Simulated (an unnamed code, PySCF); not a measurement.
# How long does CCSD(T) take for C3H10Si?

C3H10Si (SMILES CC(C)[SiH3]) has 14 atoms, and is taken here as neutral and with spin multiplicity 1. A run at the CCSD(T)/def2-TZVPP level (275 basis functions) took 1.7 min in the unnamed code, on 4 threads of an AMD EPYC 7B13 (Zen 3). Every run below took under five minutes.

Neighbour distances: Si–C 1.88 Å, C–C 1.53 Å, Si–H 1.49 Å, C–H 1.09 to 1.10 Å. Single points, run with the unnamed code. Each one ran with 4 threads of an AMD EPYC 7B13 (Zen 3).

| Method | Basis | Energy (hartree) | Correlation energy (hartree) | HOMO–LUMO gap (eV) | Dipole (D) | Wall time | Notes |
| --- | --- | --- | --- | --- | --- | --- | --- |
| LDA | def2-TZVPP (275 functions) | −407.54331 | – | 6.60 | – | 1.2 s |  |
| revPBE-D4 | def2-TZVPP (275 functions) | −409.80890 | – | 6.85 | – | 1.9 s |  |
| B97M-V | def2-TZVPP (275 functions) | −409.80948 | – | 7.26 | – | 7.0 s |  |
| r²SCAN-D4 | def2-TZVPP (275 functions) | −409.77486 | – | 7.52 | 0.93 | 3.9 s | also forces |
| HSE06-D4 | def2-TZVPP (275 functions) | −409.59602 | – | 8.05 | – | 3.0 s |  |
| LC-ωPBE | def2-TZVPP (275 functions) | −409.72154 | – | 13.59 | – | 2.6 s |  |
| PBE0-D4 | def2-TZVPP (275 functions) | −409.61163 | – | 8.82 | – | 2.8 s |  |
| PBE-QIDH | def2-TZVPP (275 functions) | −409.50579 | – | – | – | 5.0 s | 8 frozen orbitals |
| MP2 | def2-QZVPP (541 functions) | −409.13677 | −0.71089 | – | – | 22 s | 8 frozen orbitals |
| RPA@PBE | def2-TZVPP (275 functions) | −409.55345 | −1.18745 | – | – | 4.6 s | 8 frozen orbitals |
| CCSD(T) | def2-TZVPP (275 functions) | −409.16526 | −0.75424 | – | – | 1.7 min | 8 frozen orbitals |

At the same numerical settings on the same kind of machine, PBE-QIDH/def2-TZVPP took about 4.1 times as long as LDA/def2-TZVPP, RPA@PBE/def2-TZVPP about 3.8 times and CCSD(T)/def2-TZVPP about 84 times. No ratio to LDA/def2-TZVPP is drawn for r²SCAN-D4/def2-TZVPP or MP2/def2-QZVPP, since the runs differ in settings.

Another geometry was used too. Neighbour distances: Si–C 1.90 Å, C–C 1.53 Å, Si–H 1.50 Å, C–H 1.10 to 1.11 Å. NMR calculations, run with PySCF 2.14.0 (with in-house routines). Settings: pcSseg-2 (291 functions); density fitting. Hardware for each run: 1 thread of an Arm Neoverse V2.

| Method | Mean C shielding (ppm) | Mean H shielding (ppm) | HOMO–LUMO gap (eV) |
| --- | --- | --- | --- |
| PBE | 159.0 | 29.21 | 6.51 |
| B3LYP | 159.3 | 29.48 | 8.04 |

The CCSD(T)/def2-TZVPP run was launched with `dft run in.yaml --threads 4 --pin off --events-out ev --progress --plain --max-ram 10444MiB`.

Each time is the wall time of a single run on a shared host, where other jobs can slow it. The times of the unnamed code are those of a development build of December 2026. Unless noted, its times include a search for a lower state from other starts. Results belong to these settings; their convergence is not shown here.
